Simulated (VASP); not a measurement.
# Timings for Al15SiO24: PBE and r²SCAN

The system is a supercell of composition Al15SiO24 with a charge of +1 per cell. A run at the r²SCAN level (40 atoms, 3×3×3 k mesh) needed 21 min in VASP, with 1 MPI rank on an Intel Xeon Platinum 8488C (Sapphire Rapids).

Cell: 40 atoms, edges of 6.999 Å, angles of 85.7°, 8.50 Å³ per atom. Single points with forces and stress, computed with VASP 6.6.1. Settings: plane waves to 520 eV with PAW (Al, O, Si); a 3×3×3 k mesh; no spin polarisation. Each run used 1 MPI rank on an Intel Xeon Platinum 8488C (Sapphire Rapids).

| Method | Largest force (eV/Å) | Wall time | Notes |
| --- | --- | --- | --- |
| PBE | 0.033 | 7.8 min |  |
| r²SCAN | 0.074 | 21 min | also field gradients |

No cost ratio is given, since the runs differ in settings. The time of r²SCAN includes a first step with PBE, which took 8.1 min.

Each step of the r²SCAN run was launched with `mpirun -np 1 vasp_std > vasp.out`.

Each time is the wall time of a single run on a shared host, where other jobs can slow it. Results belong to these settings; their convergence is not shown here.
